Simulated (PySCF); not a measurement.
# How long does PBE0 take for C4H9FO?

C4H9FO (SMILES CCC(F)CO) has 15 atoms, and is taken here as neutral and with spin multiplicity 1. An NMR calculation at the PBE0/pcSseg-1 level (147 basis functions) finished in 13 s in PySCF, on 1 thread of an Arm Neoverse V2.

Neighbour distances include: C–F 1.39 Å, C–O 1.40 Å, C–C 1.52 to 1.53 Å, O–H 0.97 Å. NMR calculations with field gradients, run with PySCF 2.14.0 (with in-house routines). Settings: density fitting.

| Method | Basis | Mean C shielding (ppm) | Mean H shielding (ppm) | HOMO–LUMO gap (eV) | Wall time | Hardware |
| --- | --- | --- | --- | --- | --- | --- |
| BHandHLYP | MINI (39 functions) | 184.2 | 29.03 | 14.61 | 4.0 s | 1 thread, Arm Neoverse V1 |
| PBE0 | pcSseg-1 (147 functions) | 133.0 | 29.50 | 9.34 | 13 s | 1 thread, Arm Neoverse V2 |

No ratio is drawn from the two times, since the runs differ in hardware and settings.

Times are wall-clock times, each measured once on a shared host, where other jobs can slow it. The results hold for the settings shown, and need not be converged.
